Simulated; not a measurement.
How long does HSE06 take for Ge32H8?

The system is a slab of composition Ge32H8. A run at the HSE06 level (40 atoms, 2×2×1 k mesh) took 17 min, on 16 threads of an AMD EPYC (Zen 3).

Cell: 40 atoms, edges of 8.023, 8.023 and 25.939 Å, angles of 90°. Single points with fields on a grid, computed with an electronic-structure code. Settings: a 2×2×1 k mesh; no spin polarisation.

Method  Basis        Gap (eV)  Wall time  Hardware
r²SCAN  PAW, 500 eV  0.29      52 s       16 threads, Arm Neoverse V1
HSE06   PAW, 420 eV  0.64      17 min     16 threads, AMD EPYC (Zen 3)

No ratio is drawn from the two times, since the runs differ in hardware and settings.

The HSE06 run was launched with:
    dft run input.yaml --threads 16 --pin off --max-ram 32768MiB --backend cpu --events-out ev --progress --plain --runs-dir out

Each time is the wall time of a single run on a host shared with other jobs, which makes it rough. The times of the program are those of a development build of December 2026. Gaps lie between the cell's highest filled and lowest empty level on the k mesh. The results hold for the settings shown, and need not be converged.
